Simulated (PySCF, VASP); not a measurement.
What G₀W₀@PBE0 cost for C2F2

The system is C2F2 in a periodic box. A run at the G₀W₀@PBE0 level (4 atoms, 1×1×1 k mesh) took 11 s in PySCF, on 2 threads of an Intel Xeon at 2.7 GHz, building on an earlier run.

Cell: 4 atoms, edges of 10.000, 10.000 and 13.000 Å, angles of 90°. Single points, computed with PySCF 2.14.0. Settings: Gaussian basis 6-31g* (all-electron); a 1×1×1 k mesh; no spin polarisation; integrals read from an earlier run. Each run used 2 threads of an Intel Xeon at 2.7 GHz.

Method     Gap (eV)  Correlation energy (eV/atom)  Wall time  Notes
RPA@PBE    –         −5.750                        15 s       4 frozen bands; time includes a second solve with a finite-size correction
G₀W₀@PBE0  15.20     –                             11 s       4 frozen bands

No ratio is drawn from the two times, because of a start from an earlier run. The 15.20 eV of G₀W₀@PBE0 is a quasiparticle gap; its starting point has 9.48 eV.

Cell: 4 atoms, edges of 10.000, 10.000 and 13.000 Å, angles of 90°. Its atoms' positions may differ from those above. Single point with forces, computed with VASP 6.6.1. Settings: plane waves to 520 eV with PAW (C, F); a 1×1×1 k mesh; no spin polarisation. AM05 result: no gap, largest force 0.808 eV/Å.

The forces show that the atoms are well away from equilibrium.

The G₀W₀@PBE0 run was launched with:
    OMP_NUM_THREADS=2 python -u run.py > log

Times are wall-clock times, each measured once on a shared host, where other jobs can slow it. Gaps lie between the cell's highest filled and lowest empty level on the k mesh. Results belong to these settings; their convergence is not shown here.
